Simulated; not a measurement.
# The cost of calculations on CH8BNOSi

CH8BNOSi (SMILES BNC(O)[SiH3]) has 13 atoms, and is taken here as neutral and with spin multiplicity 1. A run at the CCSD(T)/def2-TZVPP level (278 basis functions) took 54 s, on 4 threads of an Intel Xeon 6975P-C (Granite Rapids). Every run below took under a minute.

Neighbour distances include: Si–C 1.91 Å, C–O 1.42 Å, C–N 1.43 Å, B–N 1.39 Å. Single points, computed with an electronic-structure code. Hardware for each run: 4 threads of an Intel Xeon 6975P-C (Granite Rapids).

| Method | Basis | Energy (hartree) | Correlation energy (hartree) | HOMO–LUMO gap (eV) | Dipole (D) | Wall time | Notes |
| --- | --- | --- | --- | --- | --- | --- | --- |
| BLYP-D4 | def2-TZVPP (278 functions) | −487.27869 | – | 5.02 | – | 1.4 s |  |
| revPBE-D4 | def2-TZVPP (278 functions) | −487.23725 | – | 5.02 | – | 1.3 s |  |
| B97M-V | def2-TZVPP (278 functions) | −487.23506 | – | 5.60 | – | 4.7 s |  |
| r²SCAN-D4 | def2-TZVPP (278 functions) | −487.19551 | – | 5.60 | 2.06 | 2.7 s | also forces |
| BHLYP-D4 | def2-TZVPP (278 functions) | −487.23820 | – | 9.43 | – | 1.9 s |  |
| HSE06-D4 | def2-TZVPP (278 functions) | −486.96799 | – | 6.49 | – | 2.1 s |  |
| PBE0-D4 | def2-TZVPP (278 functions) | −486.98606 | – | 7.27 | – | 1.9 s |  |
| PBE-QIDH | def2-TZVPP (278 functions) | −486.86633 | – | – | – | 3.6 s | 9 frozen orbitals |
| MP2 | def2-QZVPP (538 functions) | −486.49024 | −0.91648 | – | – | 16 s | 9 frozen orbitals |
| RPA@PBE | def2-TZVPP (278 functions) | −486.93626 | −1.44235 | – | – | 3.5 s | 9 frozen orbitals |
| CCSD(T) | def2-TZVPP (278 functions) | −486.49455 | −0.93932 | – | – | 54 s | 9 frozen orbitals |

With matching settings and hardware, PBE-QIDH/def2-TZVPP took about 2.6 times as long as BLYP-D4/def2-TZVPP, RPA@PBE/def2-TZVPP about 2.6 times and CCSD(T)/def2-TZVPP about 40 times. No ratio to BLYP-D4/def2-TZVPP is drawn for r²SCAN-D4/def2-TZVPP or MP2/def2-QZVPP, since the runs differ in settings.

The CCSD(T)/def2-TZVPP run was launched with `dft run in.yaml --threads 4 --pin off --events-out ev --progress --plain --max-ram 10444MiB`.

Each time is the wall time of a single run on a shared host, where other jobs can slow it. The program was a development build of December 2026, and later builds may differ in speed. Unless noted, its times include a search for a lower state from other starts. The results hold for the settings shown, and need not be converged.
